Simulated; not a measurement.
The cost of calculations on CH5BNS

CH5BNS has 9 atoms, and is taken here with a charge of +1 and with spin multiplicity 1. A run at the CCSD(T)/def2-TZVPP level (205 basis functions) took 68 s, on 2 threads of an Arm Neoverse V1. Every run below took under five minutes.

Neighbour distances include: B–S 1.58 Å, C–N 1.28 Å, B–N 1.45 Å, N–H 1.02 Å. No bond of normal length joins CH3BNS and H2, which come within 2.68 Å. Single points, run with an electronic-structure code. Settings: def2-TZVPP (205 functions). Each run used 2 threads of an Arm Neoverse V1.

Method     Energy (hartree)  Correlation energy (hartree)  HOMO–LUMO gap (eV)  Wall time  Notes
PBE-D4     −518.34401        –                             –                   2.2 s
r²SCAN-D4  −518.57172        –                             –                   4.5 s
B3LYP-D4   −518.71040        –                             –                   2.6 s
PBE0-D4    −518.38276        –                             4.47                2.9 s
ωB97M-V    −518.59088        –                             –                   9.0 s
CCSD(T)    −517.93969        −0.70463                      –                   68 s       8 frozen orbitals

At the same numerical settings on the same kind of machine, r²SCAN-D4 took about 2.0 times as long as PBE-D4, ωB97M-V about 4.1 times and CCSD(T) about 31 times.

The CCSD(T) run was launched with:
    dft run in.yaml --threads 2 --pin off --events-out ev --progress --plain --max-ram 4352MiB

Times are wall-clock times, each measured once on a shared host, where other jobs can slow it. The program was a development build of December 2026, and later builds may differ in speed. Unless noted, its times include a search for a lower state from other starts. The results hold for the settings shown, and need not be converged.
